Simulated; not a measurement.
# How long does r²SCAN take for Pt18Se33?

The system is a sheet of composition Pt18Se33. A run at the r²SCAN level (51 atoms, 6×6×1 k mesh) took 15 min, on 16 threads of an Intel Xeon Platinum 8488C (Sapphire Rapids).

Cell: 51 atoms, edges of 11.181, 11.181 and 39.200 Å, angles of 90°, 90° and 120°. Single points, run with an electronic-structure code. Settings: a 6×6×1 k mesh; no spin polarisation. Hardware for each run: 16 threads of an Intel Xeon Platinum 8488C (Sapphire Rapids).

| Method | Basis | Gap (eV) | Wall time | Notes |
| --- | --- | --- | --- | --- |
| LDA | PAW, 420 eV | none | 5.5 min |  |
| PBE | PAW, 420 eV | none | 4.8 min |  |
| r²SCAN | PAW, 500 eV | none | 15 min | also fields on a grid |

No ratio to PBE is drawn for r²SCAN, since the runs differ in settings.

The r²SCAN run was launched with `dft run input.yaml --threads 16 --pin off --max-ram 57344MiB --backend cpu --events-out ev --progress --plain --runs-dir out`.

Times are wall-clock times, each measured once on a shared host, where other jobs can slow it. The program was a development build of December 2026, and later builds may differ in speed. The results hold for the settings shown, and need not be converged.
